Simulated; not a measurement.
# Timings for Ta4H3: PBE and r²SCAN

The system is a crystal of composition Ta4H3. A run at the r²SCAN level (7 atoms, 10×6×6 k mesh) finished in 30 s, on 1 thread of an Intel Xeon Platinum 8488C (Sapphire Rapids). Every run below took under a minute.

Cell: 7 atoms, space group P222, edges of 3.482, 4.788 and 4.836 Å, angles of 90°, 11.52 Å³ per atom. Single points with forces and stress, run with an electronic-structure code. Settings: no spin polarisation. Hardware for each run: 1 thread of an Intel Xeon Platinum 8488C (Sapphire Rapids).
- PBE (plane waves to 420 eV with PAW; 6×4×4 mesh): 4.5 s; no gap, pressure −0.1 GPa, largest force 0.037 eV/Å
- r²SCAN (plane waves to 500 eV with PAW; 10×6×6 mesh): 30 s; no gap, pressure −3.0 GPa, largest force 0.046 eV/Å

No cost ratio is given, since the runs differ in settings.

The r²SCAN run was launched with `dft run input.yaml --threads 1 --pin off --max-ram 2560MiB --backend cpu --events-out ev --progress --plain --runs-dir out`.

Times are wall-clock times, each measured once on a host shared with other jobs, which makes it rough. The times of the program are those of a development build of December 2026. Results belong to these settings; their convergence is not shown here.
